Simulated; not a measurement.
# The cost of calculations on AlSnSiNH2

AlSnSiNH2 (SMILES [N]1=[Si]=[SnH][AlH]1) has 6 atoms, and is taken here as neutral and with spin multiplicity 1. A run at the r²SCAN-D4/def2-SVP level (86 basis functions) needed 5.7 s, on 1 thread of an AMD EPYC (Zen 3). Every run below took under ten seconds.

Neighbour distances include: Sn–Si 2.75 Å, Al–Sn 2.60 Å, Si–N 1.62 Å, Al–N 1.82 Å. Single points, run with an electronic-structure code. Each run used 1 thread of an AMD EPYC (Zen 3).
- r²SCAN-D4 (def2-SVP, 86 functions; no search from other starts; core potential): 5.7 s; energy −801.94970 hartree, HOMO–LUMO gap 2.09 eV
- HF (STO-3G, 52 functions): 2.3 s; energy −6542.74631 hartree

No cost ratio is given, since the runs differ in settings.

The r²SCAN-D4/def2-SVP run was launched with `dft run input.yaml --threads 1 --pin off --max-ram 2610MiB --events-out events.jsonl --progress --plain --runs-dir runs`.

Times are wall-clock times, each measured once on a host shared with other jobs, which makes it rough. The times of the program are those of a development build of December 2026. Unless noted, its times include a search for a lower state from other starts. The results hold for the settings shown, and need not be converged.
